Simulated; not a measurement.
# Timings for ZrHBr: PBE and r²SCAN

The system is a crystal of composition ZrHBr. A run at the r²SCAN level (6 atoms, 12×12×12 k mesh) needed 79 s, on 1 thread of an Arm Neoverse V1. Every run below took under five minutes.

Cell: 6 atoms, space group R-3m, edges of 11.166 Å, angles of 17.7°, 18.66 Å³ per atom. Single points with forces and stress, computed with an electronic-structure code. Settings: a 12×12×12 k mesh; no spin polarisation. Each run used 1 thread of an Arm Neoverse V1.
- PBE (plane waves to 420 eV with PAW; also bands on a path, DOS, Bader charges and populations): 2.3 min; no gap, pressure 0.0 GPa, largest force 0.002 eV/Å
- r²SCAN (plane waves to 500 eV with PAW): 79 s; no gap, pressure −0.4 GPa, largest force 0.048 eV/Å

No ratio is drawn from the two times, since the runs differ in settings.

The r²SCAN run was launched with `dft run input.yaml --threads 1 --pin off --max-ram 2560MiB --backend cpu --events-out ev --progress --plain --runs-dir out`.

Times are wall-clock times, each measured once on a host shared with other jobs, which makes it rough. The times of the program are those of a development build of December 2026. The results hold for the settings shown, and need not be converged.
